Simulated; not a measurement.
# How long does CCSD(T) take for C3H2FNS?

C3H2FNS (SMILES Fc1ccns1) has 8 atoms, and is taken here as neutral and with spin multiplicity 1. A run at the CCSD(T)/def2-SVP level (98 basis functions) needed 6.6 s, on 2 threads of an Intel Xeon at 2.7 GHz. Every run below took under ten seconds.

Neighbour distances include: N–S 1.67 Å, C–S 1.73 Å, C–F 1.32 Å, C–N 1.32 Å. Single points, computed with an electronic-structure code. Each run used 2 threads of an Intel Xeon at 2.7 GHz.
- MP2 (def2-TZVPP, 225 functions; 10 frozen orbitals): 5.4 s; energy −667.34825 hartree, correlation energy −1.08697 hartree
- CCSD(T) (def2-SVP, 98 functions; 10 frozen orbitals): 6.6 s; energy −666.71804 hartree, correlation energy −0.92361 hartree

No ratio is drawn from the two times, since the runs differ in settings.

Another geometry was used too. Neighbour distances include: N–S 1.63 Å, C–S 1.73 Å, C–F 1.33 Å, C–N 1.30 Å. Single point, run with an electronic-structure code. Settings: def2-SVP (98 functions); no search from other starts. r²SCAN-D4 took 1.4 s on 2 threads of an Intel Xeon at 2.7 GHz. Result: energy −667.78008 hartree.

The CCSD(T)/def2-SVP run was launched with `dft run input.yaml --threads 2 --pin off --max-ram 4350MiB --events-out events.jsonl --progress --plain --runs-dir runs`.

Times are wall-clock times, each measured once on a shared host, where other jobs can slow it. The program was a development build of December 2026, and later builds may differ in speed. Unless noted, its times include a search for a lower state from other starts. The results hold for the settings shown, and need not be converged.
